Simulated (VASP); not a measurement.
# MgPd3 at 2 levels of theory: results, times and hardware

The system is a crystal of composition MgPd3. A run at the r²SCAN level (4 atoms, 10×10×10 k mesh) took 3.0 min in VASP, with 1 MPI rank on an Intel Xeon Platinum 8488C (Sapphire Rapids).

Cell: 4 atoms, space group Pm-3m, edges of 3.936 Å, angles of 90°, 15.24 Å³ per atom. Single points, computed with VASP 6.6.1. Settings: no spin polarisation.
- PBE (plane waves to 520 eV with PAW (Mg, Pd); 7×7×7 mesh): 50 s with 1 MPI rank on an Intel Xeon Platinum 8375C (Ice Lake); no gap, pressure 3.3 GPa
- r²SCAN (plane waves to 660 eV with PAW (Mg, Pd); 10×10×10 mesh): 3.0 min with 1 MPI rank on an Intel Xeon Platinum 8488C (Sapphire Rapids); no gap, pressure −0.2 GPa

No cost ratio is given, since the runs differ in hardware and settings. The time of r²SCAN includes a first step with PBE, which took 43 s.

Each step of the r²SCAN run was launched with `mpirun -np 1 vasp_std > vasp.out`.

Times are wall-clock times, each measured once on a host shared with other jobs, which makes it rough. The results hold for the settings shown, and need not be converged.
